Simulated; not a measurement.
# LiSiHOF at 2 levels of theory: results, times and hardware

LiSiHOF (SMILES [Li][Si+](O)F) has 5 atoms, and is taken here with a charge of +1 and with spin multiplicity 1. A run at the r²SCAN-D4/def2-SVP level (60 basis functions) needed 3.6 s, on 1 thread of an AMD EPYC (Zen 3).

Neighbour distances: Si–F 1.60 Å, Si–O 1.57 Å, Li–Si 2.54 Å, O–H 0.97 Å. Single points, computed with an electronic-structure code. Each run used 1 thread of an AMD EPYC (Zen 3).

| Method | Basis | Energy (hartree) | Wall time | Notes |
| --- | --- | --- | --- | --- |
| r²SCAN-D4 | def2-SVP (60 functions) | −472.19733 | 3.6 s | no search from other starts |
| HF | STO-3G (25 functions) | −465.30687 | 0.61 s |  |

No ratio is drawn from the two times, since the runs differ in settings.

The r²SCAN-D4/def2-SVP run was launched with `dft run input.yaml --threads 1 --pin off --max-ram 2610MiB --events-out events.jsonl --progress --plain --runs-dir runs`.

Each time is the wall time of a single run on a shared host, where other jobs can slow it. The times of the program are those of a development build of December 2026. Unless noted, its times include a search for a lower state from other starts. The results hold for the settings shown, and need not be converged.
